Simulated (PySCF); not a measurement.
# C7H10 at 2 levels of theory: results, times and hardware

C7H10 (SMILES C=C=C(C)C(=C)C) has 17 atoms, and is taken here as neutral and with spin multiplicity 1. A TDDFT calculation at the PBE0/def2-SVPD level (220 basis functions) finished in 30 s in PySCF, on 1 thread of an Arm Neoverse V1. Every run below took under a minute.

Neighbour distances: C–C 1.29 to 1.51 Å, C–H 1.08 to 1.09 Å. TDDFT calculations with polarisability, run with PySCF 2.14.0 (with in-house routines). Settings: def2-SVPD (220 functions); density fitting. Each one ran with 1 thread of an Arm Neoverse V1.

| Method | Lowest singlet excitation (eV) | HOMO–LUMO gap (eV) | Wall time | Notes |
| --- | --- | --- | --- | --- |
| PBE0 | 5.35 | 6.00 | 30 s | 6 singlets and 2 triplets |
| ωB97X | 5.72 | 10.28 | 38 s | 6 singlets and 2 triplets |

No cost ratio is given, since the runs differ in settings.

Each time is the wall time of a single run on a host shared with other jobs, which makes it rough. The results hold for the settings shown, and need not be converged.
